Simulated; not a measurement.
# Timings for CH3BO2S: LDA, CCSD(T) and more

CH3BO2S (SMILES OB1OC1S) has 8 atoms, and is taken here as neutral and with spin multiplicity 1. A run at the CCSD(T)/def2-TZVPP level (208 basis functions) took 61 s, on 2 threads of an Intel Xeon Platinum 8488C (Sapphire Rapids). Every run below took under five minutes.

Neighbour distances include: C–S 1.76 Å, C–O 1.52 Å, B–O 1.33 to 1.34 Å, B–C 1.51 Å. Single points, run with an electronic-structure code. Each run used 2 threads of an Intel Xeon Platinum 8488C (Sapphire Rapids).

| Method | Basis | Energy (hartree) | Correlation energy (hartree) | HOMO–LUMO gap (eV) | Dipole (D) | Wall time | Notes |
| --- | --- | --- | --- | --- | --- | --- | --- |
| LDA | def2-TZVPP (208 functions) | −610.47957 | – | 5.26 | – | 1.1 s |  |
| revPBE-D4 | def2-TZVPP (208 functions) | −613.43289 | – | 5.32 | – | 1.6 s |  |
| B97M-V | def2-TZVPP (208 functions) | −613.41740 | – | 5.84 | – | 6.0 s |  |
| r²SCAN-D4 | def2-TZVPP (208 functions) | −613.41414 | – | 5.99 | 2.43 | 3.4 s | also forces |
| HSE06-D4 | def2-TZVPP (208 functions) | −613.15857 | – | 6.63 | – | 2.7 s |  |
| PBE0-D4 | def2-TZVPP (208 functions) | −613.17651 | – | 7.41 | – | 2.3 s |  |
| r²SCANh-D4 | def2-TZVPP (208 functions) | −613.39934 | – | 6.75 | – | 3.5 s |  |
| B2PLYP | def2-TZVPP (208 functions) | −613.27002 | – | – | – | 4.4 s | 9 frozen orbitals |
| MP2 | def2-QZVPP (388 functions) | −612.69523 | −0.97365 | – | – | 16 s | 9 frozen orbitals |
| RPA@PBE | def2-TZVPP (208 functions) | −613.06340 | −1.42208 | – | – | 3.9 s | 9 frozen orbitals |
| CCSD(T) | def2-TZVPP (208 functions) | −612.66865 | −0.96847 | – | – | 61 s | 9 frozen orbitals |

On like hardware and at like settings, B2PLYP/def2-TZVPP took about 4.2 times as long as LDA/def2-TZVPP, RPA@PBE/def2-TZVPP about 3.7 times and CCSD(T)/def2-TZVPP about 58 times. No ratio to LDA/def2-TZVPP is drawn for r²SCAN-D4/def2-TZVPP or MP2/def2-QZVPP, since the runs differ in settings.

The CCSD(T)/def2-TZVPP run was launched with `dft run in.yaml --threads 2 --pin off --events-out ev --progress --plain --max-ram 4352MiB`.

Each time is the wall time of a single run on a host shared with other jobs, which makes it rough. The program was a development build of December 2026, and later builds may differ in speed. Unless noted, its times include a search for a lower state from other starts. Results belong to these settings; their convergence is not shown here.
